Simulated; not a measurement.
# CH2BClSi: results and run times by method

CH2BClSi (SMILES B=C=[SiH]Cl) has 6 atoms, and is taken here as neutral and with spin multiplicity 1. A run at the r²SCAN-D4/def2-SVP level (74 basis functions) took 1.5 s, on 1 thread of an Arm Neoverse V2.

Neighbour distances include: Si–Cl 2.03 Å, Si–C 1.75 Å, B–C 1.36 Å, Si–H 1.46 Å. Single points, computed with an electronic-structure code. Hardware for each run: 1 thread of an Arm Neoverse V2.
- r²SCAN-D4 (def2-SVP, 74 functions; no search from other starts): 1.5 s; energy −813.41161 hartree
- HF (STO-3G, 30 functions): 0.12 s; energy −802.99800 hartree

No ratio is drawn from the two times, since the runs differ in settings.

The r²SCAN-D4/def2-SVP run was launched with `dft run input.yaml --threads 1 --pin off --max-ram 2610MiB --events-out events.jsonl --progress --plain --runs-dir runs`.

Each time is the wall time of a single run on a shared host, where other jobs can slow it. The program was a development build of December 2026, and later builds may differ in speed. Unless noted, its times include a search for a lower state from other starts. Results belong to these settings; their convergence is not shown here.
